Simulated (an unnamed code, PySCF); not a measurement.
C4H2N2S: results and run times by method

C4H2N2S (SMILES N#Cc1cnsc1) has 9 atoms, and is taken here as neutral and with spin multiplicity 1. A run at the CCSD(T)/def2-SVP level (112 basis functions) needed 11 s in the unnamed code, on 2 threads of an Intel Xeon Platinum 8488C (Sapphire Rapids).

Neighbour distances include: N–S 1.63 Å, C–S 1.71 Å, C–N 1.15 to 1.30 Å, C–C 1.38 to 1.42 Å. TDDFT calculations with polarisability, run with PySCF 2.14.0 (with in-house routines). Settings: density fitting. Each run used 1 thread of an AMD EPYC 7B13 (Zen 3).

Method  Basis                      Lowest singlet excitation (eV)  HOMO–LUMO gap (eV)  Notes
OLYP    6-31++G** (142 functions)  4.93                            4.37                1 singlet and 5 triplets; Tamm–Dancoff
PBE0    def2-SVPD (163 functions)  5.44                            6.22                6 singlets and 2 triplets

Another geometry was used too. Neighbour distances include: N–S 1.67 Å, C–S 1.71 Å, C–N 1.16 to 1.31 Å, C–C 1.38 to 1.44 Å. Single points, run with the unnamed code. Each one ran with 2 threads of an Intel Xeon Platinum 8488C (Sapphire Rapids).

Method   Basis                       Energy (hartree)  Correlation energy (hartree)  Wall time  Notes
MP2      def2-TZVPP (256 functions)  −660.31092        −1.17262                      8.4 s      11 frozen orbitals
CCSD(T)  def2-SVP (112 functions)    −659.71821        −1.02620                      11 s       11 frozen orbitals

No ratio is drawn from the two times, since the runs differ in settings.

Neighbour distances include: N–S 1.63 Å, C–S 1.71 Å, C–N 1.15 to 1.30 Å, C–C 1.38 to 1.42 Å. Single point, computed with the unnamed code. Settings: def2-SVP (112 functions); no search from other starts. r²SCAN-D4 took 1.5 s on 2 threads of an Intel Xeon Platinum 8488C (Sapphire Rapids). Result: energy −660.78968 hartree.

The CCSD(T)/def2-SVP run was launched with:
    dft run input.yaml --threads 2 --pin off --max-ram 4350MiB --events-out events.jsonl --progress --plain --runs-dir runs

Times are wall-clock times, each measured once on a shared host, where other jobs can slow it. The times of the unnamed code are those of a development build of December 2026. Unless noted, its times include a search for a lower state from other starts. The results hold for the settings shown, and need not be converged.
